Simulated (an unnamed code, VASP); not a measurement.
# Timings for Ba2C: PBE, HSE06 and more

The system is a crystal of composition Ba2C. A run at the HSE06 level (3 atoms, 4×4×4 k mesh) needed 11 s in the unnamed code, on 4 threads of an Arm Neoverse V1.

Cell: 3 atoms, space group Fm-3m, edges of 4.959 Å, angles of 60°, 28.75 Å³ per atom. Single points with forces and stress, run with the unnamed code. Settings: a 4×4×4 k mesh; no spin polarisation.

| Method | Basis | Gap (eV) | Pressure (GPa) | Wall time | Hardware |
| --- | --- | --- | --- | --- | --- |
| PBE | PAW, 420 eV | none | 0.6 | 0.54 s | 4 threads, Arm Neoverse V1 |
| r²SCAN | PAW, 500 eV | none | 0.2 | 2.1 s | 4 threads, Arm Neoverse N1 |
| HSE06 | PAW, 420 eV | 0.01 | 0.2 | 11 s | 4 threads, Arm Neoverse V1 |
| PBE0 | PAW, 420 eV | 0.60 | 0.3 | 23 s | 2 threads, Arm Neoverse V2 |

No ratio to PBE is drawn for r²SCAN, HSE06 or PBE0, because of different hardware or settings or a very short run. PBE0 gives a gap of 0.60 eV where PBE gives none.

The cell is the same as above. Single points, computed with VASP 6.6.1. Settings: plane waves to 520 eV with PAW (Ba_sv, C); a 4×4×4 k mesh; no spin polarisation.

| Method | Gap (eV) | Pressure (GPa) | Notes |
| --- | --- | --- | --- |
| PBE | none | 1.8 | also fields on a grid |
| r²SCAN | none | 1.6 |  |
| HSE06 | none | 1.4 | also fields on a grid |

The starting cell is the same as above. Relaxation of cell and atoms, computed with the unnamed code. Settings: plane waves to 420 eV with PAW; a 4×4×4 k mesh; no spin polarisation. HSE06 took 45 s on 2 threads of an Arm Neoverse V2. Result: relaxed volume 28.91 Å³/atom, gap 0.01 eV.

Starting cell: 3 atoms, space group Fm-3m, edges of 4.973 Å, angles of 60°, 28.99 Å³ per atom. Relaxations of cell and atoms, computed with the unnamed code. Settings: a 6×6×6 k mesh; no spin polarisation. Each run used 2 threads of an Arm Neoverse V2.

| Method | Basis | Relaxed volume (Å³/atom) | Gap (eV) | Wall time |
| --- | --- | --- | --- | --- |
| PBEsol | PAW, 420 eV | 27.13 | none | 3.6 s |
| r²SCAN | PAW, 500 eV | 28.75 | none | 7.5 s |

No cost ratio is given, since the runs differ in settings.

The HSE06 (unnamed code, single point) run was launched with `dft run input.yaml --threads 4 --pin off --max-ram 3686MiB --backend cpu --events-out ev --progress --plain --runs-dir out`.

Each time is the wall time of a single run on a host shared with other jobs, which makes it rough. The times of the unnamed code are those of a development build of December 2026. Gaps are read on the k mesh, which can miss the band edges. Results belong to these settings; their convergence is not shown here.
